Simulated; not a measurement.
# MgSi7O16 at 3 levels of theory: results, times and hardware

The system is a supercell of composition MgSi7O16 with a charge of −2 per cell. A run at the HSE06 level (24 atoms, 1×1×1 shifted k mesh) needed 11 s, on 8 threads of an Arm Neoverse V1, building on an earlier run. Every run below took under a minute.

Cell: 24 atoms, edges of 8.726, 8.726 and 7.186 Å, angles of 65.7°, 65.7° and 48.6°, 15.27 Å³ per atom. Single points with forces, computed with an electronic-structure code. Settings: a 1×1×1 shifted k mesh; no spin polarisation. Each one ran with 8 threads of an Arm Neoverse V1.

| Method | Basis | Gap (eV) | Largest force (eV/Å) | Wall time | Notes |
| --- | --- | --- | --- | --- | --- |
| PBE | PAW (an earlier set), 550 eV | 5.28 | 0.024 | 2.6 s |  |
| r²SCAN | PAW (an earlier set), 500 eV | 5.84 | 0.480 | 6.7 s |  |
| HSE06 | PAW (an earlier set), 420 eV | 6.99 | 0.618 | 11 s | started from an earlier run; also populations and analysis of states |

No ratio to PBE is drawn for r²SCAN or HSE06, since the runs differ in settings.

The HSE06 run was launched with `dft run input.yaml --threads 8 --pin off --max-ram 19783MiB --backend cpu --events-out ev --progress --plain --runs-dir out`.

Each time is the wall time of a single run on a host shared with other jobs, which makes it rough. The times of the program are those of a development build of December 2026. Gaps lie between the cell's highest filled and lowest empty level on the k mesh. The 1×1×1 mesh is coarse, and a denser one would cost more. The results hold for the settings shown, and need not be converged.
